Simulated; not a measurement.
C3H9GaSe3: results and run times by method

C3H9GaSe3 (SMILES C[Se][Ga]([Se]C)[Se]C) has 16 atoms, and is taken here as neutral and with spin multiplicity 1. A run at the CCSD(T)/def2-TZVPP level (411 basis functions) took 35 s, on one NVIDIA H100 GPU and 4 threads of an AMD EPYC 7R13 (Zen 3).

Neighbour distances: Ga–Se 2.32 Å, C–Se 1.96 Å, C–H 1.09 Å. Single points, run with an electronic-structure code. Each one ran with one NVIDIA H100 GPU and 4 threads of an AMD EPYC 7R13 (Zen 3).

Method     Basis                       Energy (hartree)  Correlation energy (hartree)  HOMO–LUMO gap (eV)  Wall time  Notes
BLYP-D4    def2-TZVPP (411 functions)  −9249.56003       –                             3.84                2.3 s
revPBE-D4  def2-TZVPP (411 functions)  −9248.69330       –                             4.01                2.2 s
B97M-V     def2-TZVPP (411 functions)  −9247.73923       –                             4.49                3.2 s
r²SCAN-D4  def2-TZVPP (411 functions)  −9249.31210       –                             4.45                2.8 s      also forces
BHLYP-D4   def2-TZVPP (411 functions)  −9249.30450       –                             7.58                2.5 s
HSE06-D4   def2-TZVPP (411 functions)  −9248.18925       –                             5.09                4.4 s
PBE0-D4    def2-TZVPP (411 functions)  −9248.18865       –                             5.84                2.3 s
B2PLYP     def2-TZVPP (411 functions)  −9247.80543       –                             –                   4.0 s      39 frozen orbitals
MP2        def2-QZVPP (797 functions)  −9244.74586       −2.76587                      –                   11 s       39 frozen orbitals
RPA@PBE    def2-TZVPP (411 functions)  −9244.13923       −2.46026                      –                   5.5 s      39 frozen orbitals
CCSD(T)    def2-TZVPP (411 functions)  −9243.47372       −1.68014                      –                   35 s       39 frozen orbitals

No ratio to BLYP-D4/def2-TZVPP is drawn for the higher levels, because of different settings or a GPU on a shared host.

The CCSD(T)/def2-TZVPP run was launched with:
    dft run in.yaml --threads 4 --pin off --events-out ev --progress --plain --max-ram 46080MiB --backend cuda --devices 0, --max-vram 37GiB

Times are wall-clock times, each measured once on a host shared with other jobs, which makes it rough. Other jobs may have used the GPU too. The times of the program are those of a development build of December 2026. Unless noted, its times include a search for a lower state from other starts. Results belong to these settings; their convergence is not shown here.
